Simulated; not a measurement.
# CH2InN: results and run times by method

CH2InN has 5 atoms, and is taken here as neutral and with spin multiplicity 3, which need not be its ground state. A run at the PBE0-D4/def2-TZVP level (124 basis functions) took 2.1 s, on 4 threads of an Arm Neoverse V2. Every run below took under ten seconds.

Neighbour distances: In–C 2.15 Å, C–N 1.17 Å, In–H 1.71 Å. Single points, computed with an electronic-structure code. Settings: def2-TZVP (124 functions); unrestricted; no search from other starts; core potential. Each run used 4 threads of an Arm Neoverse V2.
- PBE-D4 (started from an earlier run): 2.4 s; energy −283.91603 hartree
- r²SCAN-D4 (started from an earlier run): 3.4 s; energy −284.04090 hartree
- PBE0-D4: 2.1 s; energy −283.90144 hartree

No ratio to PBE-D4 is drawn for r²SCAN-D4 or PBE0-D4, because of different settings or a start from an earlier run.

The PBE0-D4 run was launched with `dft run in.yaml --threads 4 --pin off --events-out ev --progress --plain --max-ram 3916MiB`.

Each time is the wall time of a single run on a host shared with other jobs, which makes it rough. The times of the program are those of a development build of December 2026. The results hold for the settings shown, and need not be converged.
